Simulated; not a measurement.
# COSi2 at 2 levels of theory: results, times and hardware

COSi2 (SMILES [C+]#[Si-]=[Si]=O) has 4 atoms, and is taken here as neutral and with spin multiplicity 1. A run at the r²SCAN-D4/def2-SVP level (64 basis functions) took 1.4 s, on 2 threads of an Arm Neoverse V1. Every run below took under ten seconds.

Neighbour distances: Si–Si 2.21 Å, Si–O 1.51 Å, Si–C 1.70 Å. Single points, run with an electronic-structure code. Each run used 2 threads of an Arm Neoverse V1.

| Method | Basis | Energy (hartree) | Wall time | Notes |
| --- | --- | --- | --- | --- |
| r²SCAN-D4 | def2-SVP (64 functions) | −691.68501 | 1.4 s | no search from other starts |
| HF | STO-3G (28 functions) | −682.02118 | 0.24 s |  |

No ratio is drawn from the two times, since the runs differ in settings.

The r²SCAN-D4/def2-SVP run was launched with `dft run input.yaml --threads 2 --pin off --max-ram 4350MiB --events-out events.jsonl --progress --plain --runs-dir runs`.

Times are wall-clock times, each measured once on a host shared with other jobs, which makes it rough. The times of the program are those of a development build of December 2026. Unless noted, its times include a search for a lower state from other starts. Results belong to these settings; their convergence is not shown here.
